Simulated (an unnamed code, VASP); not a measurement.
# How long does r²SCAN take for HfRh?

The system is a crystal of composition HfRh. A relaxation of cell and atoms at the r²SCAN level (2 atoms, 6×6×6 k mesh) finished in 16 min in VASP, with 1 MPI rank on an AMD EPYC 7R13 (Zen 3).

Starting cell: 2 atoms, space group P4/mmm, edges of 3.049, 3.049 and 3.499 Å, angles of 90°, 16.27 Å³ per atom. Relaxation of cell and atoms, run with VASP 6.6.1. Settings: plane waves to 550 eV with PAW (Hf_pv, Rh_pv); a 6×6×6 k mesh; no spin polarisation. r²SCAN took 16 min with 1 MPI rank on an AMD EPYC 7R13 (Zen 3). Result: relaxed volume 17.19 Å³/atom, no gap.

The time of r²SCAN includes a first relaxation with PBE, which took 2.5 min. A busy host probably lengthened the run of r²SCAN.

Starting cell: 2 atoms, space group Pm-3m, edges of 3.234, 3.234 and 3.241 Å, angles of 90°, 16.95 Å³ per atom. Relaxation of cell and atoms, computed with the unnamed code. Settings: plane waves to 420 eV with PAW; a 14×14×14 k mesh; no spin polarisation. PBEsol result: relaxed volume 16.88 Å³/atom, no gap.

Each step of the r²SCAN run was launched with `mpirun -np 1 vasp_std > vasp.out`.

Times are wall-clock times, each measured once on a shared host, where other jobs can slow it. The unnamed code was a development build of December 2026. The results hold for the settings shown, and need not be converged.
